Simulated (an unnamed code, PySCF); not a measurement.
# Timings for C5H11FSi: CCSD(T) and more

C5H11FSi (SMILES F[SiH]1CCCCC1) has 18 atoms, and is taken here as neutral and with spin multiplicity 1. A run at the CCSD(T)/def2-SVP level (157 basis functions) took 47 s in the unnamed code, on 4 threads of an Arm Neoverse V1.

Neighbour distances include: Si–F 1.62 Å, Si–C 1.90 Å, C–C 1.53 Å, Si–H 1.46 Å. NMR calculations, computed with PySCF 2.14.0 (with in-house routines). Settings: pcSseg-1 (181 functions); density fitting. Each one ran with 1 thread of an Arm Neoverse V2.

| Method | Mean C shielding (ppm) | Mean H shielding (ppm) | HOMO–LUMO gap (eV) |
| --- | --- | --- | --- |
| BP86 | 155.6 | 29.90 | 6.69 |
| PBE0 | 162.2 | 30.01 | 8.80 |

Another geometry was used too. Neighbour distances include: Si–F 1.65 Å, Si–C 1.89 Å, C–C 1.54 to 1.55 Å, Si–H 1.50 Å. Single points, run with the unnamed code. Each run used 4 threads of an Arm Neoverse V1.

| Method | Basis | Energy (hartree) | Correlation energy (hartree) | Wall time | Notes |
| --- | --- | --- | --- | --- | --- |
| MP2 | def2-TZVPP (382 functions) | −585.55688 | −1.23594 | 13 s | 11 frozen orbitals |
| CCSD(T) | def2-SVP (157 functions) | −584.97484 | −1.09765 | 47 s | 11 frozen orbitals |

No ratio is drawn from the two times, since the runs differ in settings.

Neighbour distances include: Si–F 1.62 Å, Si–C 1.90 Å, C–C 1.53 Å, Si–H 1.46 Å. Single point, run with the unnamed code. Settings: def2-SVP (157 functions); no search from other starts. r²SCAN-D4 took 2.4 s on 4 threads of an Arm Neoverse V1. Result: energy −586.06136 hartree.

The CCSD(T)/def2-SVP run was launched with `dft run input.yaml --threads 4 --pin off --max-ram 7830MiB --events-out events.jsonl --progress --plain --runs-dir runs`.

Each time is the wall time of a single run on a shared host, where other jobs can slow it. The times of the unnamed code are those of a development build of December 2026. Unless noted, its times include a search for a lower state from other starts. The results hold for the settings shown, and need not be converged.
